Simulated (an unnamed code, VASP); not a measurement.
# Timings for LuTlSe2: r²SCAN

The system is a crystal of composition LuTlSe2. A relaxation of cell and atoms at the r²SCAN+rVV10 level (8 atoms, 6×6×6 k mesh) finished in 1.9 min in the unnamed code, on 4 threads of an Arm Neoverse V1.

Starting cell: 8 atoms, space group I4_1/amd, edges of 7.361 Å, angles of 132.4°, 132.4° and 69.5°, 26.63 Å³ per atom. Relaxation of cell and atoms, run with the unnamed code. Settings: plane waves to 500 eV with PAW; a 6×6×6 k mesh; no spin polarisation. r²SCAN+rVV10 took 1.9 min on 4 threads of an Arm Neoverse V1. Result: relaxed volume 27.22 Å³/atom, gap 0.77 eV.

The cell is the same as at the start above. Single point with forces, stress and fields on a grid, run with VASP 6.6.1. Settings: plane waves to 600 eV with PAW (Lu, Se, Tl_d); a 6×6×6 k mesh; no spin polarisation. PBEsol result: gap 0.46 eV, pressure 0.2 GPa, largest force 0.023 eV/Å.

The r²SCAN+rVV10 run was launched with `dft run input.yaml --threads 4 --pin off --max-ram 4608MiB --backend cpu --events-out ev --progress --plain --runs-dir out`.

Times are wall-clock times, each measured once on a shared host, where other jobs can slow it. The unnamed code was a development build of December 2026, and later builds may differ in speed. Gaps are read on the k mesh, which can miss the band edges. The results hold for the settings shown, and need not be converged.
